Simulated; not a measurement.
# C4H6O2S2: results and run times by method

C4H6O2S2 (SMILES O=CC1OCCSS1) has 14 atoms, and is taken here as neutral and with spin multiplicity 1. A run at the CCSD(T)/def2-SVP level (150 basis functions) took 50 s, on 4 threads of an Arm Neoverse V1. Every run below took under a minute.

Neighbour distances include: S–S 2.10 Å, C–S 1.84 to 1.86 Å, C–O 1.21 to 1.42 Å, C–C 1.53 Å. Single points, run with an electronic-structure code. Each run used 4 threads of an Arm Neoverse V1.
- MP2 (def2-TZVPP, 354 functions; 16 frozen orbitals): 14 s; energy −1101.32627 hartree, correlation energy −1.46551 hartree
- CCSD(T) (def2-SVP, 150 functions; 16 frozen orbitals): 50 s; energy −1100.49051 hartree, correlation energy −1.26663 hartree

No ratio is drawn from the two times, since the runs differ in settings.

Another geometry was used too. Neighbour distances include: S–S 2.04 Å, C–S 1.83 to 1.88 Å, C–O 1.20 to 1.42 Å, C–C 1.50 to 1.52 Å. Single point, run with an electronic-structure code. Settings: def2-SVP (150 functions); no search from other starts. r²SCAN-D4 took 2.8 s on 4 threads of an Arm Neoverse V1. Result: energy −1102.14089 hartree.

The CCSD(T)/def2-SVP run was launched with `dft run input.yaml --threads 4 --pin off --max-ram 7830MiB --events-out events.jsonl --progress --plain --runs-dir runs`.

Each time is the wall time of a single run on a shared host, where other jobs can slow it. The program was a development build of December 2026, and later builds may differ in speed. Unless noted, its times include a search for a lower state from other starts. Results belong to these settings; their convergence is not shown here.
